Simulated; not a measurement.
C5H6NOP at 2 levels of theory: results, times and hardware

C5H6NOP (SMILES Nc1cccc(O)p1) has 14 atoms, and is taken here as neutral and with spin multiplicity 1. A run at the r²SCAN-D4/def2-SVP level (146 basis functions) took 3.9 s, on 2 threads of an Arm Neoverse V2. Every run below took under ten seconds.

Neighbour distances include: C–P 1.74 to 1.75 Å, C–O 1.36 Å, C–N 1.43 Å, C–C 1.38 to 1.39 Å. Single points, computed with an electronic-structure code. Each run used 2 threads of an Arm Neoverse V2.

Method     Basis                     Energy (hartree)  HOMO–LUMO gap (eV)  Wall time  Notes
r²SCAN-D4  def2-SVP (146 functions)  −664.90111        3.80                3.9 s      no search from other starts
HF         STO-3G (50 functions)     −654.95423        –                   0.32 s

No ratio is drawn from the two times, since the runs differ in settings.

The r²SCAN-D4/def2-SVP run was launched with:
    dft run input.yaml --threads 2 --pin off --max-ram 5220MiB --events-out events.jsonl --progress --plain --runs-dir runs

Times are wall-clock times, each measured once on a shared host, where other jobs can slow it. The program was a development build of December 2026, and later builds may differ in speed. Unless noted, its times include a search for a lower state from other starts. The results hold for the settings shown, and need not be converged.
